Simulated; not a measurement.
Na4Br4: results and run times by method

Na4Br4 has 8 atoms, and is taken here as neutral and with spin multiplicity 1. A run at the RPA@PBE/def2-TZVP level (320 basis functions) needed 18 s, on 4 threads of an Intel Xeon Platinum 8259CL (Cascade Lake), building on an earlier run. Every run below took under a minute.

Neighbour distances: Na–Br 2.80 Å, Na–Na 3.58 Å. Single points, computed with an electronic-structure code. Settings: def2-TZVP (320 functions); no search from other starts; started from an earlier run. Each one ran with 4 threads of an Intel Xeon Platinum 8259CL (Cascade Lake).

Method     Energy (hartree)  Correlation energy (hartree)  HOMO–LUMO gap (eV)  Wall time  Notes
BLYP-D4    −10946.40133      –                             4.59                8.5 s
PBE-D4     −10944.28290      –                             4.75                9.0 s      also forces
B97M-V     −10944.29736      –                             5.26                34 s
r²SCAN-D4  −10946.13694      –                             5.66                15 s
PBE0-D4    −10944.71155      –                             6.55                20 s
B2PLYP     −10944.50111      –                             –                   28 s       40 frozen orbitals
MP2        −10939.42318      −1.81141                      –                   20 s       40 frozen orbitals
RPA@PBE    −10940.20676      −2.67017                      –                   18 s       40 frozen orbitals

No ratio to PBE-D4 is drawn for the higher levels, since the runs differ in settings.

The RPA@PBE run was launched with:
    dft run in.yaml --threads 4 --pin off --events-out ev --progress --plain --max-ram 4787MiB

Times are wall-clock times, each measured once on a shared host, where other jobs can slow it. The program was a development build of December 2026, and later builds may differ in speed. Results belong to these settings; their convergence is not shown here.
